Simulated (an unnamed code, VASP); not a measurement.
# The cost of calculations on C63

The system is a supercell of composition C63 with a charge of −2 per cell. A run at the HSE06 level (63 atoms, 1×1×1 shifted k mesh) needed 6.6 s in the unnamed code, on one NVIDIA H100 GPU and 4 threads of an AMD EPYC 7R13 (Zen 3).

Cell: 63 atoms, edges of 7.108 Å, angles of 90°, 5.70 Å³ per atom. Single point with forces, populations, fields on a grid and analysis of states, run with the unnamed code. Settings: plane waves to 420 eV with PAW; a 1×1×1 shifted k mesh; no spin polarisation; symmetry off. HSE06 took 6.6 s on one NVIDIA H100 GPU and 4 threads of an AMD EPYC 7R13 (Zen 3). Result: largest force 0.095 eV/Å.

At one k point in this cell, the results of HSE06 may be off.

Another structure of this composition: 63 atoms, edges of 7.140 Å, angles of 90°, 5.78 Å³ per atom. Single point with forces and stress, run with VASP 6.6.1. Settings: plane waves to 520 eV with PAW (C); a 2×2×2 k mesh; no spin polarisation; PBE. Result: no gap, largest force 0.027 eV/Å.

The HSE06 run was launched with `dft run in.yaml --threads 4 --pin off --max-ram 42750MiB --runs-dir r --events-out ev --progress --plain --backend cuda --devices 0, --max-vram 37GiB`.

Each time is the wall time of a single run on a host shared with other jobs, which makes it rough. Other jobs may have used the GPU too. The unnamed code was a development build of December 2026, and later builds may differ in speed. The 1×1×1 mesh is coarse, and a denser one would cost more. Results belong to these settings; their convergence is not shown here.
